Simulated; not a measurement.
# Hf32H2O63: results and run times by method

The system is a supercell of composition Hf32H2O63 with a charge of +1 per cell. A run at the HSE06 level (97 atoms, 1×1×1 shifted k mesh) finished in 2.8 min, on one NVIDIA GB300 GPU and 8 threads of an Arm Neoverse V2. Every run below took under five minutes.

Cell: 97 atoms, edges of 10.192, 10.353 and 10.541 Å, angles of 90°, 99.6° and 90°, 11.31 Å³ per atom. Single points with forces, populations and analysis of states, computed with an electronic-structure code. Settings: a 1×1×1 shifted k mesh; spin-polarised; symmetry off.

| Method | Basis | Gap (eV) | Largest force (eV/Å) | Net moment (μB) | Wall time | Hardware |
| --- | --- | --- | --- | --- | --- | --- |
| PBE | PAW, 420 eV | 1.37 | 0.229 | 1.00 | 16 s | 1 × NVIDIA H100 + 4 threads, AMD EPYC 7R13 (Zen 3) |
| r²SCAN | PAW, 500 eV | 2.16 | 0.167 | 1.00 | 17 s | 1 × NVIDIA GB300 + 8 threads, Arm Neoverse V2 |
| HSE06 | PAW, 420 eV | 2.95 | 0.214 | 1.00 | 2.8 min | 1 × NVIDIA GB300 + 8 threads, Arm Neoverse V2 |
| PBE0 | PAW, 420 eV | 3.71 | 0.222 | 1.00 | 3.0 min | 1 × NVIDIA H100 + 4 threads, AMD EPYC 7R13 (Zen 3) |

No ratio to PBE is drawn for r²SCAN, HSE06 or PBE0, because of different hardware or settings or searches for a lower state. The gap is 1.58 eV wider with HSE06 than with PBE.

The HSE06 run was launched with `dft run in.yaml --threads 8 --pin off --max-ram 118750MiB --runs-dir r --events-out ev --progress --plain --backend cuda --devices 0,`.

Times are wall-clock times, each measured once on a host shared with other jobs, which makes it rough. Other jobs may have used the GPU too. The times of the program are those of a development build of December 2026. With spin, its times can include a search for a lower state. Gaps lie between the cell's highest filled and lowest empty level on the k mesh. Results belong to these settings; their convergence is not shown here.
